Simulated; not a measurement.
# C2FSi at 6 levels of theory: results, times and hardware

C2FSi has 4 atoms, and is taken here as neutral and with spin multiplicity 2. A run at the CCSD(T)/def2-TZVPP level (135 basis functions) took 47 s, on 2 threads of an Arm Neoverse V2.

Neighbour distances: Si–C 1.84 to 1.86 Å, C–F 1.30 Å, C–C 1.31 Å. Single points, computed with an electronic-structure code. Settings: def2-TZVPP (135 functions); unrestricted. Each one ran with 2 threads of an Arm Neoverse V2.
- PBE-D4: 1.9 s; energy −465.13647 hartree
- r²SCAN-D4: 5.5 s; energy −465.35138 hartree
- B3LYP-D4: 2.6 s; energy −465.48548 hartree
- PBE0-D4: 2.5 s; energy −465.15588 hartree
- ωB97M-V: 9.5 s; energy −465.40192 hartree
- CCSD(T) (8 frozen orbitals): 47 s; energy −464.69332 hartree, correlation energy −0.66294 hartree

No ratio to PBE-D4 is drawn for the higher levels, because of different settings or searches for a lower state.

The CCSD(T) run was launched with `dft run in.yaml --threads 2 --pin off --events-out ev --progress --plain --max-ram 4352MiB`.

Times are wall-clock times, each measured once on a host shared with other jobs, which makes it rough. The times of the program are those of a development build of December 2026. Unless noted, its times include a search for a lower state from other starts. Results belong to these settings; their convergence is not shown here.
